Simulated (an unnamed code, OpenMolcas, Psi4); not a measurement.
Timings for WOCl4: PBE, CCSD(T) and more

WOCl4 has 6 atoms, and is taken here with a charge of +1 and with spin multiplicity 2. A run at the CCSD(T)/def2-TZVPP level (255 basis functions) took 37 s in the unnamed code, on one NVIDIA H100 GPU and 2 threads of an AMD EPYC 7R13 (Zen 3).

Neighbour distances: W–Cl 2.22 to 2.41 Å, W–O 1.66 Å. Single points, run with the unnamed code. Settings: def2-SVP (118 functions); unrestricted; core potential. Hardware for each run: 8 threads of an Arm Neoverse V2.

Method   Energy (hartree)  Correlation energy (hartree)  Wall time  Notes
BLYP     −1982.33301       –                             2.0 s
PBE      −1981.58213       –                             1.7 s
r²SCAN   −1982.24104       –                             3.9 s
HF       −1978.39182       –                             3.9 s
B3LYP    −1982.40680       –                             1.9 s
PBE0-D4  −1981.64527       –                             2.0 s
ωB97M-V  −1982.12577       –                             9.3 s
B2PLYP   −1981.53670       –                             3.3 s      21 frozen orbitals
MP2      −1979.52214       −1.13032                      3.0 s      21 frozen orbitals
RPA@PBE  −1979.93822       −1.63382                      3.9 s      21 frozen orbitals
CCSD(T)  −1979.54628       −1.15446                      25 s       21 frozen orbitals

No ratio to PBE is drawn for the higher levels, because of different settings or searches for a lower state. MP2 gives 98 % of the correlation energy of CCSD(T).

Another geometry was used too. Neighbour distances: W–Cl 2.29 Å, W–O 1.67 Å. Single points, run with Psi4 1.11. Settings: def2-SVP (118 functions); unrestricted; core potential.

Method  Energy (hartree)  Correlation energy (hartree)  Hardware                                             Notes
PBE     −1981.57361       –                             1 thread, Intel Xeon Platinum 8259CL (Cascade Lake)  also forces
r²SCAN  −1982.22971       –                             1 thread, Intel Xeon Platinum 8259CL (Cascade Lake)
HF      −1978.33991       –                             1 thread, Intel Xeon 6975P-C (Granite Rapids)        also forces
M06-2X  −1982.07656       –                             1 thread, Intel Xeon Platinum 8259CL (Cascade Lake)  also forces
B2PLYP  −1981.51876       –                             1 thread, AMD EPYC 7R43 (Zen 3)                      21 frozen orbitals; density fitting for correlation
MP2     −1979.50195       −1.16204                      1 thread, Intel Xeon 6975P-C (Granite Rapids)        21 frozen orbitals
MP3     −1979.41951       −1.07960                      1 thread, AMD EPYC 7R43 (Zen 3)                      21 frozen orbitals

No ratio to PBE is drawn for the higher levels, because of different hardware or settings or possibly different loads on the hosts.

Neighbour distances: W–Cl 2.29 Å, W–O 1.67 Å. Single points, computed with the unnamed code. Settings: unrestricted; core potential.

Method   Basis                       Energy (hartree)  Correlation energy (hartree)  Wall time  Hardware                                            Notes
PBE-D4   def2-TZVPP (255 functions)  −1982.33986       –                             45 s       2 threads, AMD EPYC 7R13 (Zen 3)
MP2      def2-QZVPP (418 functions)  −1980.85179       −1.65853                      27 s       1 × NVIDIA H100 + 2 threads, AMD EPYC 7R13 (Zen 3)  21 frozen orbitals
CCSD(T)  def2-TZVPP (255 functions)  −1980.72533       −1.58984                      37 s       1 × NVIDIA H100 + 2 threads, AMD EPYC 7R13 (Zen 3)  21 frozen orbitals

No ratio to PBE-D4/def2-TZVPP is drawn for MP2/def2-QZVPP or CCSD(T)/def2-TZVPP, since the runs differ in hardware and settings. The T1 diagnostic reaches 0.045, so coupled cluster is less dependable here than usual.

Neighbour distances: W–Cl 2.29 Å, W–O 1.67 Å. Single points, run with OpenMolcas 26.06. Settings: def2-SVP (118 functions); unrestricted; core potential. Each run used 1 thread of an Intel Xeon Platinum 8259CL (Cascade Lake).

Method  Energy (hartree)
PBE     −1981.57361
r²SCAN  −1982.22992
HF      −1978.33991
PBE0    −1981.61623

The CCSD(T)/def2-TZVPP run was launched with:
    dft run in.yaml --threads 2 --pin off --events-out ev --progress --plain --max-ram 32768MiB --backend cuda --devices 0, --max-vram 18GiB

Times are wall-clock times, each measured once on a host shared with other jobs, which makes it rough. Other jobs may have used the GPU too. The times of the unnamed code are those of a development build of December 2026. Unless noted, its times include a search for a lower state from other starts. The results hold for the settings shown, and need not be converged.
